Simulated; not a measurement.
# How long does r²SCAN take for YbF2?

The system is a crystal of composition YbF2. A run at the r²SCAN level (3 atoms, 12×12×12 k mesh) took 39 s, on 1 thread of an Arm Neoverse V1. Every run below took under a minute.

Cell: 3 atoms, space group Fm-3m, edges of 3.993 Å, angles of 60°, 15.00 Å³ per atom. Single points with forces, stress and populations, computed with an electronic-structure code. Settings: a 12×12×12 k mesh; spin-polarised. Hardware for each run: 1 thread of an Arm Neoverse V1.
- PBE (plane waves to 420 eV with PAW; started from an earlier run; also bands on a path, DOS, Bader charges and fields on a grid): 36 s; no gap, pressure 0.0 GPa, net moment 0.05 μB
- r²SCAN (plane waves to 500 eV with PAW): 39 s; no gap, pressure −4.2 GPa, net moment 0.04 μB

No ratio is drawn from the two times, since the runs differ in settings.

The r²SCAN run was launched with `dft run input.yaml --threads 1 --pin off --max-ram 2560MiB --backend cpu --events-out ev --progress --plain --runs-dir out`.

Times are wall-clock times, each measured once on a shared host, where other jobs can slow it. The program was a development build of December 2026, and later builds may differ in speed. With spin, its times can include a search for a lower state. Some runs may not have reached the lowest state. Results belong to these settings; their convergence is not shown here.
